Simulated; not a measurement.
# Timings for Ta2AuS6: LDA and r²SCAN

The system is a crystal of composition Ta2AuS6. A run at the r²SCAN level (9 atoms, 6×6×6 k mesh) needed 75 s, on 1 thread of an Arm Neoverse V2.

Starting cell: 9 atoms, space group C2/m, edges of 3.321, 6.208 and 9.407 Å, angles of 102.2°, 79.8° and 105.5°, 20.13 Å³ per atom. Relaxation of cell and atoms, computed with an electronic-structure code. Further output: DOS, populations and fields on a grid. Settings: plane waves to 420 eV with PAW; a 6×6×6 k mesh; no spin polarisation; started from an earlier run. LDA took 73 s on 2 threads of an Intel Xeon 6975P-C (Granite Rapids). Result: relaxed volume 18.72 Å³/atom, no gap.

Another cell: 9 atoms, space group C2/m, edges of 3.288, 6.145 and 9.312 Å, angles of 102.2°, 79.8° and 105.5°, 19.53 Å³ per atom. Single point with forces, stress and fields on a grid, run with an electronic-structure code. Settings: plane waves to 500 eV with PAW; a 6×6×6 k mesh; no spin polarisation. r²SCAN took 75 s on 1 thread of an Arm Neoverse V2. Result: no gap, pressure 2.3 GPa, largest force 0.690 eV/Å.

The forces show that the atoms are well away from equilibrium.

The r²SCAN run was launched with `dft run input.yaml --threads 1 --pin off --max-ram 2560MiB --backend cpu --events-out ev --progress --plain --runs-dir out`.

Times are wall-clock times, each measured once on a host shared with other jobs, which makes it rough. The program was a development build of December 2026, and later builds may differ in speed. The results hold for the settings shown, and need not be converged.
